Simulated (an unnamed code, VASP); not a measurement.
# Timings for Mg24H49: PBE, PBE0 and more

The system is a supercell of composition Mg24H49 with a charge of +1 per cell.

Starting cell: 73 atoms, edges of 9.124, 9.124 and 9.062 Å, angles of 90°, 10.33 Å³ per atom. Relaxations of the atoms, run with the unnamed code. Further output: field gradients. Settings: a 2×2×2 shifted k mesh; no spin polarisation; symmetry off.

| Method | Basis | Gap (eV) | Wall time | Hardware |
| --- | --- | --- | --- | --- |
| PBE | PAW, 420 eV | 3.93 | 3.4 min | 8 threads, Arm Neoverse V1 |
| r²SCAN | PAW, 500 eV | 4.53 | 6.0 min | 8 threads, Arm Neoverse V2 |

No ratio is drawn from the two times, since the runs differ in hardware and settings.

The cell is the same as at the start above. Single point with forces and stress, run with VASP 6.6.1. Settings: plane waves to 520 eV with PAW (H, Mg); a 1×1×1 k mesh; no spin polarisation; symmetry off; PBE0 (PRECFOCK = Fast) on one NVIDIA H100 GPU and 1 MPI rank on an AMD EPYC 7R13 (Zen 3). Result: largest force 1.383 eV/Å.

The forces show that the atoms are well away from equilibrium.

Each step of the PBE0 run was launched with `mpirun -np 1 vasp_gam > vasp.out`.

Each time is the wall time of a single run on a shared host, where other jobs can slow it. The times of the unnamed code are those of a development build of December 2026. Gaps lie between the cell's highest filled and lowest empty level on the k mesh. The results hold for the settings shown, and need not be converged.
